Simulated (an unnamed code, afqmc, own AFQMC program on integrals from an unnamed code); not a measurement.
# Al3H: results and run times by method

Al3H has 4 atoms, and is taken here with a charge of +1 and with spin multiplicity 2. A run at the CCSDT(Q)/cc-pVDZ level (59 basis functions) needed 36 s in the unnamed code, on one NVIDIA H100 GPU and 2 threads of an AMD EPYC 7R13 (Zen 3).

Neighbour distances: Al–Al 2.39 to 2.55 Å, Al–H 1.60 Å. Single points, computed with the unnamed code. Settings: cc-pVDZ (59 functions).

| Method | Energy (hartree) | Correlation energy (hartree) | Wall time | Hardware | Notes |
| --- | --- | --- | --- | --- | --- |
| PBE | −727.17145 | – | 7.5 s | 1 thread, AMD EPYC 7R13 (Zen 3) | unrestricted |
| revPBE | −727.42780 | – | 7.0 s | 1 thread, AMD EPYC 7R13 (Zen 3) | unrestricted |
| r²SCAN | −727.48883 | – | 11 s | 1 thread, AMD EPYC 7R13 (Zen 3) | unrestricted |
| HF | −726.04487 | – | 3.9 s | 1 thread, AMD EPYC 7R13 (Zen 3) | unrestricted |
| B3LYP | −727.63142 | – | 3.2 s | 1 thread, AMD EPYC 7R13 (Zen 3) | unrestricted |
| PBE0 | −727.23606 | – | 3.7 s | 1 thread, AMD EPYC 7R13 (Zen 3) | unrestricted |
| ωB97M-V | −727.52564 | – | 11 s | 1 thread, AMD EPYC 7R13 (Zen 3) | unrestricted |
| B2PLYP | −727.21561 | – | 4.7 s | 1 thread, AMD EPYC 7R13 (Zen 3) | 15 frozen orbitals; unrestricted |
| RPA@PBE | −726.33574 | −0.31465 | 11 s | 1 thread, AMD EPYC 7R13 (Zen 3) | 15 frozen orbitals; unrestricted |
| CCSD(T) | −726.23658 | −0.19538 | 17 s | 1 thread, AMD EPYC 7R13 (Zen 3) | 15 frozen orbitals; unrestricted |
| CCSDT(Q) | −726.23990 | −0.20179 | 36 s | 1 × NVIDIA H100 + 2 threads, AMD EPYC 7R13 (Zen 3) | 15 frozen orbitals; restricted open-shell |

No ratio to PBE is drawn for the higher levels, because of different hardware or settings or searches for a lower state. Some correlated runs don't start from the lowest Hartree–Fock determinant. ⟨S²⟩ of the unrestricted determinant reaches 1.37, against 0.75 for a pure spin state. The T1 diagnostic reaches 0.093, so coupled cluster is less dependable here than usual.

The geometry is the same as above. Single point, computed with afqmc (an in-house AFQMC program). Settings: cc-pVDZ (59 functions); unrestricted; 9 correlated electrons; integrals made beforehand. AFQMC/HF (phaseless, with the HF trial state; statistical error 1.80 millihartree) result: energy −726.23127 hartree.

The CCSDT(Q) run was launched with `dft run in.yaml --threads 2 --pin off --events-out ev --progress --plain --max-ram 24576MiB --backend cuda --devices 0, --max-vram 18GiB`.

Times are wall-clock times, each measured once on a shared host, where other jobs can slow it. Other jobs may have used the GPU too. The times of the unnamed code are those of a development build of December 2026. Unless noted, its times include a search for a lower state from other starts. Results belong to these settings; their convergence is not shown here.
